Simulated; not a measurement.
# Timings for CH4BNS: PBE, CCSD(T) and more

CH4BNS has 8 atoms, and is taken here as neutral and with spin multiplicity 1. A run at the CCSD(T)/def2-TZVPP level (191 basis functions) needed 45 s, on 2 threads of an Arm Neoverse V2.

Neighbour distances include: B–S 1.91 Å, C–N 1.15 Å, B–C 1.55 Å, S–H 1.34 Å. Single points, run with an electronic-structure code. Settings: def2-TZVPP (191 functions). Hardware for each run: 2 threads of an Arm Neoverse V2.

| Method | Energy (hartree) | Correlation energy (hartree) | HOMO–LUMO gap (eV) | Wall time | Notes |
| --- | --- | --- | --- | --- | --- |
| PBE-D4 | −518.01948 | – | – | 1.8 s |  |
| r²SCAN-D4 | −518.24541 | – | – | 3.8 s |  |
| B3LYP-D4 | −518.37903 | – | – | 2.8 s |  |
| PBE0-D4 | −518.05858 | – | 5.39 | 2.4 s |  |
| ωB97M-V | −518.26855 | – | – | 7.0 s |  |
| CCSD(T) | −517.60610 | −0.70966 | – | 45 s | 8 frozen orbitals |

With matching settings and hardware, r²SCAN-D4 took about 2.1 times as long as PBE-D4, ωB97M-V about 3.9 times and CCSD(T) about 25 times.

The CCSD(T) run was launched with `dft run in.yaml --threads 2 --pin off --events-out ev --progress --plain --max-ram 4352MiB`.

Each time is the wall time of a single run on a shared host, where other jobs can slow it. The program was a development build of December 2026, and later builds may differ in speed. Unless noted, its times include a search for a lower state from other starts. The results hold for the settings shown, and need not be converged.
